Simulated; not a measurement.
# What PBE0 and CCSD(T) cost for CH3BSi

CH3BSi (SMILES C=[B-]=[SiH]) has 6 atoms, and is taken here with a charge of −1 and with spin multiplicity 2. A run at the CCSD(T)/def2-SVPD level (88 basis functions) needed 10 s, on 2 threads of an AMD EPYC 7R43 (Zen 3). Every run below took under a minute.

Neighbour distances: B–Si 1.94 Å, B–C 1.43 Å, Si–H 1.55 Å, C–H 1.10 Å. Single points, run with an electronic-structure code. Settings: unrestricted. Each run used 2 threads of an AMD EPYC 7R43 (Zen 3).

| Method | Basis | Energy (hartree) | Correlation energy (hartree) | Wall time | Notes |
| --- | --- | --- | --- | --- | --- |
| PBE0 | def2-TZVPD (144 functions) | −354.00446 | – | 5.7 s | also forces |
| MP2 | def2-TZVPPD (173 functions) | −353.54617 | −0.37050 | 8.7 s | 7 frozen orbitals |
| CCSD(T) | def2-SVPD (88 functions) | −353.37915 | −0.37351 | 10 s | 7 frozen orbitals |

No ratio to PBE0/def2-TZVPD is drawn for MP2/def2-TZVPPD or CCSD(T)/def2-SVPD, since the runs differ in settings.

The CCSD(T)/def2-SVPD run was launched with `dft run input.yaml --threads 2 --pin off --max-ram 4350MiB --events-out events.jsonl --progress --plain --runs-dir runs`.

Each time is the wall time of a single run on a host shared with other jobs, which makes it rough. The program was a development build of December 2026, and later builds may differ in speed. Unless noted, its times include a search for a lower state from other starts. Results belong to these settings; their convergence is not shown here.
